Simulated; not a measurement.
# The cost of calculations on AlNH6O

AlNH6O has 9 atoms, and is taken here as neutral and with spin multiplicity 1. A geometry optimisation at the B3LYP-D4/def2-SVP level (76 basis functions) took 50 s, on 1 thread of an Arm Neoverse V1.

Neighbour distances at the start include: Al–O 1.75 Å, Al–N 1.77 Å, Al–H 1.57 Å, O–H 0.96 Å. No bond of normal length joins AlNH4O and H2, which come within 2.22 Å. Geometry optimisation, computed with an electronic-structure code. Settings: def2-SVP (76 functions). B3LYP-D4 took 50 s on 1 thread of an Arm Neoverse V1. Result: energy −375.92119 hartree, dipole 2.65 D.

Neighbour distances at the start include: Al–O 1.76 Å, Al–N 1.78 Å, Al–H 1.58 Å, O–H 0.97 Å. No bond of normal length joins AlNH4O and H2, which come within 2.22 Å. Geometry optimisation, run with an electronic-structure code. Settings: def2-SVP (76 functions). BLYP-D4 took 49 s on 1 thread of an Arm Neoverse N1. Result: energy −375.85125 hartree, dipole 2.72 D.

The B3LYP-D4 run was launched with `dft run input.yaml --threads 1 --pin off --max-ram 2048MiB --backend cpu --events-out ev --progress --plain --runs-dir out`.

Each time is the wall time of a single run on a host shared with other jobs, which makes it rough. The times of the program are those of a development build of December 2026. Unless noted, its times include a search for a lower state from other starts. Results belong to these settings; their convergence is not shown here.
